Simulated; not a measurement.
# In4P5H16: results and run times by method

In4P5H16 has 25 atoms, and is taken here with a charge of +1 and with spin multiplicity 3, which need not be its ground state. A run at the PBE0-D4/def2-SVP level (274 basis functions) took 73 s, on 4 threads of an Arm Neoverse V2. Every run below took under five minutes.

Neighbour distances: In–P 2.60 to 2.69 Å, In–H 1.72 Å, P–H 1.43 Å. Single points, computed with an electronic-structure code. Settings: def2-SVP (274 functions); unrestricted; no search from other starts; core potential. Each run used 4 threads of an Arm Neoverse V2.

| Method | Energy (hartree) | Wall time | Notes |
| --- | --- | --- | --- |
| PBE-D4 | −2475.28181 | 37 s | started from an earlier run |
| PBE0-D4 | −2475.43564 | 73 s |  |

No ratio is drawn from the two times, since the runs differ in settings.

The PBE0-D4 run was launched with `dft run in.yaml --threads 4 --pin off --events-out ev --progress --plain --max-ram 6963MiB`.

Each time is the wall time of a single run on a shared host, where other jobs can slow it. The program was a development build of December 2026, and later builds may differ in speed. Results belong to these settings; their convergence is not shown here.
